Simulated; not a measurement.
# K2Si4O9: results and run times by method

The system is a periodic cell of composition K2Si4O9. A run at the r²SCAN level (30 atoms, 5×3×2 k mesh) finished in 2.7 min, on 1 thread of an Intel Xeon Platinum 8375C (Ice Lake). Every run below took under five minutes.

Cell: 30 atoms, space group P-1, edges of 4.939, 8.346 and 12.124 Å, angles of 71.1°, 89.7° and 89.1°, 15.76 Å³ per atom. Single points with forces, stress, populations and field gradients, computed with an electronic-structure code. Settings: a 5×3×2 k mesh; no spin polarisation. Each one ran with 1 thread of an Intel Xeon Platinum 8375C (Ice Lake).

| Method | Basis | Gap (eV) | Pressure (GPa) | Largest force (eV/Å) | Wall time | Notes |
| --- | --- | --- | --- | --- | --- | --- |
| PBE | PAW, 420 eV | 4.64 | 3.9 | 0.497 | 96 s |  |
| r²SCAN | PAW, 500 eV | 5.19 | 0.0 | 0.098 | 2.7 min | also fields on a grid |

No ratio is drawn from the two times, since the runs differ in settings.

The r²SCAN run was launched with `dft run input.yaml --threads 1 --pin off --max-ram 2560MiB --backend cpu --events-out ev --progress --plain --runs-dir out`.

Times are wall-clock times, each measured once on a shared host, where other jobs can slow it. The program was a development build of December 2026, and later builds may differ in speed. Gaps are read on the k mesh, which can miss the band edges. The results hold for the settings shown, and need not be converged.
